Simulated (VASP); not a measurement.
# What PBE and r²SCAN cost for AmNI

The system is a crystal of composition AmNI. A run at the r²SCAN level (6 atoms, 8×8×4 k mesh) finished in 27 min in VASP, with 4 MPI ranks on an Intel Xeon Platinum 8375C (Ice Lake).

Cell: 6 atoms, space group P4/nmm, edges of 3.932, 3.932 and 9.722 Å, angles of 90°, 25.05 Å³ per atom. Single point with forces, stress and populations, run with VASP 6.6.1. Settings: plane waves to 600 eV with PAW (Am, I, N); a 4×4×4 k mesh; spin-polarised. PBE took 9.6 min with 1 MPI rank on an AMD EPYC 7R13 (Zen 3). Result: no gap, pressure −0.4 GPa, largest force 0.140 eV/Å, net moment 10.00 μB.

A busy host probably lengthened the run of PBE.

Another cell: 6 atoms, space group P4/nmm, edges of 3.953, 3.953 and 9.720 Å, angles of 90°, 25.31 Å³ per atom. Single point with forces, stress, populations and fields on a grid, run with VASP 6.6.1. Settings: plane waves to 800 eV with PAW (Am, I, N); an 8×8×4 k mesh; spin-polarised. r²SCAN took 27 min with 4 MPI ranks on an Intel Xeon Platinum 8375C (Ice Lake). Result: no gap, pressure −0.8 GPa, largest force 0.154 eV/Å, net moment 10.00 μB.

The time of r²SCAN includes a first step with PBE, which took 12 min.

Each step of the r²SCAN run was launched with `mpirun -np 4 vasp_std > vasp.out`.

Times are wall-clock times, each measured once on a host shared with other jobs, which makes it rough. Some runs may not have reached the lowest state. Results belong to these settings; their convergence is not shown here.
